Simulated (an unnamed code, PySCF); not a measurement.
# C6H6BN at 4 levels of theory: results, times and hardware

C6H6BN (SMILES C#CBn1cccc1) has 14 atoms, and is taken here as neutral and with spin multiplicity 1. A run at the CCSD(T)/def2-SVP level (142 basis functions) took 22 s in the unnamed code, on 4 threads of an Arm Neoverse V2.

Neighbour distances include: C–N 1.40 Å, C–C 1.23 to 1.45 Å, B–N 1.43 Å, B–C 1.52 Å. Single points, run with the unnamed code. Each one ran with 4 threads of an Arm Neoverse V2.

| Method | Basis | Energy (hartree) | Correlation energy (hartree) | Wall time | Notes |
| --- | --- | --- | --- | --- | --- |
| MP2 | def2-TZVPP (332 functions) | −311.13740 | −1.23031 | 7.5 s | 8 frozen orbitals |
| CCSD(T) | def2-SVP (142 functions) | −310.67562 | −1.10864 | 22 s | 8 frozen orbitals |

No cost ratio is given, since the runs differ in settings.

Another geometry was used too. Neighbour distances include: C–N 1.38 Å, C–C 1.20 to 1.43 Å, B–N 1.42 Å, B–C 1.51 Å. NMR calculation with field gradients, a triplet excitation and fields on a grid, run with PySCF 2.14.0 (with in-house routines). Settings: pcSseg-1 (166 functions); density fitting; PBE0 on 1 thread of an Arm Neoverse V2. Result: mean C shielding 67.1 ppm, mean H shielding 25.62 ppm, HOMO–LUMO gap 4.67 eV.

Another geometry was used too. Neighbour distances include: C–N 1.38 Å, C–C 1.20 to 1.42 Å, B–N 1.42 Å, B–C 1.51 Å. Single point, run with the unnamed code. Settings: def2-SVP (142 functions); no search from other starts. r²SCAN-D4 took 1.5 s on 4 threads of an Arm Neoverse V2. Result: energy −311.39002 hartree.

The CCSD(T)/def2-SVP run was launched with `dft run input.yaml --threads 4 --pin off --max-ram 7830MiB --events-out events.jsonl --progress --plain --runs-dir runs`.

Times are wall-clock times, each measured once on a shared host, where other jobs can slow it. The unnamed code was a development build of December 2026, and later builds may differ in speed. Unless noted, its times include a search for a lower state from other starts. The results hold for the settings shown, and need not be converged.
